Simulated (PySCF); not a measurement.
# C6H8GeO: results and run times by method

C6H8GeO (SMILES CC(=O)C1=[CH][GeH2][CH]=C1) has 16 atoms, and is taken here as neutral and with spin multiplicity 1. An NMR calculation at the PBE0/pcSseg-1 level (200 basis functions) finished in 27 s in PySCF, on 1 thread of an Arm Neoverse V2. Every run below took under a minute.

Neighbour distances include: Ge–C 1.94 Å, C–O 1.21 Å, C–C 1.35 to 1.51 Å, Ge–H 1.54 Å. NMR calculations, computed with PySCF 2.14.0 (with in-house routines). Settings: pcSseg-1 (200 functions); density fitting. Hardware for each run: 1 thread of an Arm Neoverse V2.
- KT3: 38 s; mean C shielding 56.9 ppm, mean H shielding 26.70 ppm, HOMO–LUMO gap 2.88 eV
- PBE0 (continuum solvent, methanol): 27 s; mean C shielding 45.1 ppm, mean H shielding 26.27 ppm, HOMO–LUMO gap 4.85 eV

No ratio is drawn from the two times, since the runs differ in settings.

Each time is the wall time of a single run on a host shared with other jobs, which makes it rough. The results hold for the settings shown, and need not be converged.
